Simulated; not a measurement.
Timings for NaZn4As3: PBE and r²SCAN

The system is a crystal of composition NaZn4As3. A run at the r²SCAN level (8 atoms, 8×8×4 k mesh) needed 60 s, on 1 thread of an Arm Neoverse V1. Every run below took under five minutes.

Cell: 8 atoms, space group P4/mmm, edges of 4.134, 4.134 and 10.012 Å, angles of 90°, 21.39 Å³ per atom. Single points with forces and stress, run with an electronic-structure code. Settings: no spin polarisation. Each run used 1 thread of an Arm Neoverse V1.

Method  Basis        k mesh  Gap (eV)  Pressure (GPa)  Largest force (eV/Å)  Wall time
PBE     PAW, 420 eV  6×6×2   none      0.0             0.062                 14 s
r²SCAN  PAW, 500 eV  8×8×4   0.43      −2.1            0.386                 60 s

No ratio is drawn from the two times, since the runs differ in settings.

The r²SCAN run was launched with:
    dft run input.yaml --threads 1 --pin off --max-ram 2560MiB --backend cpu --events-out ev --progress --plain --runs-dir out

Each time is the wall time of a single run on a host shared with other jobs, which makes it rough. The program was a development build of December 2026, and later builds may differ in speed. Gaps are read on the k mesh, which can miss the band edges. Results belong to these settings; their convergence is not shown here.
